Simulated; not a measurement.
The cost of calculations on C2HFN

C2HFN (SMILES N=C=[C+]F) has 5 atoms, and is taken here with a charge of +1 and with spin multiplicity 1. A run at the r²SCAN-D4/def2-SVP level (61 basis functions) needed 1.4 s, on 1 thread of an Intel Xeon at 2.5 GHz (Skylake/Cascade Lake). Every run below took under ten seconds.

Neighbour distances: C–F 1.24 Å, C–N 1.17 Å, C–C 1.35 Å, N–H 1.01 Å. Single points, computed with an electronic-structure code. Each one ran with 1 thread of an Intel Xeon at 2.5 GHz (Skylake/Cascade Lake).

Method     Basis                    Energy (hartree)  Wall time  Notes
r²SCAN-D4  def2-SVP (61 functions)  −230.61605        1.4 s      no search from other starts
HF         STO-3G (21 functions)    −226.73026        0.25 s

No ratio is drawn from the two times, since the runs differ in settings.

The r²SCAN-D4/def2-SVP run was launched with:
    dft run input.yaml --threads 1 --pin off --max-ram 2610MiB --events-out events.jsonl --progress --plain --runs-dir runs

Times are wall-clock times, each measured once on a host shared with other jobs, which makes it rough. The program was a development build of December 2026, and later builds may differ in speed. Unless noted, its times include a search for a lower state from other starts. Results belong to these settings; their convergence is not shown here.
